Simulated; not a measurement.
# Timings for C3H9Ge2N: HF and r²SCAN

C3H9Ge2N (SMILES C1=[CH][GeH2][GeH2][NH]C1) has 15 atoms, and is taken here as neutral and with spin multiplicity 1. A run at the r²SCAN-D4/def2-SVP level (165 basis functions) finished in 3.3 s, on 4 threads of an Arm Neoverse V1.

Neighbour distances include: Ge–Ge 2.39 Å, Ge–N 1.84 Å, Ge–C 1.95 Å, C–N 1.46 Å. Single points, run with an electronic-structure code. Each one ran with 4 threads of an Arm Neoverse V1.
- r²SCAN-D4 (def2-SVP, 165 functions; no search from other starts): 3.3 s; energy −4327.70422 hartree
- HF (STO-3G, 65 functions): 0.40 s; energy −4274.74210 hartree

No cost ratio is given, since the runs differ in settings.

The r²SCAN-D4/def2-SVP run was launched with `dft run input.yaml --threads 4 --pin off --max-ram 7830MiB --events-out events.jsonl --progress --plain --runs-dir runs`.

Times are wall-clock times, each measured once on a host shared with other jobs, which makes it rough. The times of the program are those of a development build of December 2026. Unless noted, its times include a search for a lower state from other starts. The results hold for the settings shown, and need not be converged.
